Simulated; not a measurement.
# C4H6BrClF2 at 3 levels of theory: results, times and hardware

C4H6BrClF2 (SMILES CC(CBr)C(F)(F)Cl) has 14 atoms, and is taken here as neutral and with spin multiplicity 1. A run at the CCSD(T)/def2-SVP level (164 basis functions) took 1.7 min, on 4 threads of an Arm Neoverse V1.

Neighbour distances include: C–Br 1.97 Å, C–Cl 1.81 Å, C–F 1.34 to 1.35 Å, C–C 1.53 Å. Single points, run with an electronic-structure code. Each run used 4 threads of an Arm Neoverse V1.

| Method | Basis | Energy (hartree) | Correlation energy (hartree) | Wall time | Notes |
| --- | --- | --- | --- | --- | --- |
| MP2 | def2-TZVPP (360 functions) | −3387.56712 | −1.64547 | 17 s | 20 frozen orbitals |
| CCSD(T) | def2-SVP (164 functions) | −3386.41301 | −1.38668 | 1.7 min | 20 frozen orbitals |

No cost ratio is given, since the runs differ in settings.

Another geometry was used too. Neighbour distances include: C–Br 1.94 Å, C–Cl 1.79 Å, C–F 1.35 Å, C–C 1.53 Å. Single point, computed with an electronic-structure code. Settings: def2-SVP (164 functions); no search from other starts. r²SCAN-D4 took 3.3 s on 4 threads of an Arm Neoverse V1. Result: energy −3389.15764 hartree.

The CCSD(T)/def2-SVP run was launched with `dft run input.yaml --threads 4 --pin off --max-ram 7830MiB --events-out events.jsonl --progress --plain --runs-dir runs`.

Each time is the wall time of a single run on a shared host, where other jobs can slow it. The program was a development build of December 2026, and later builds may differ in speed. Unless noted, its times include a search for a lower state from other starts. The results hold for the settings shown, and need not be converged.
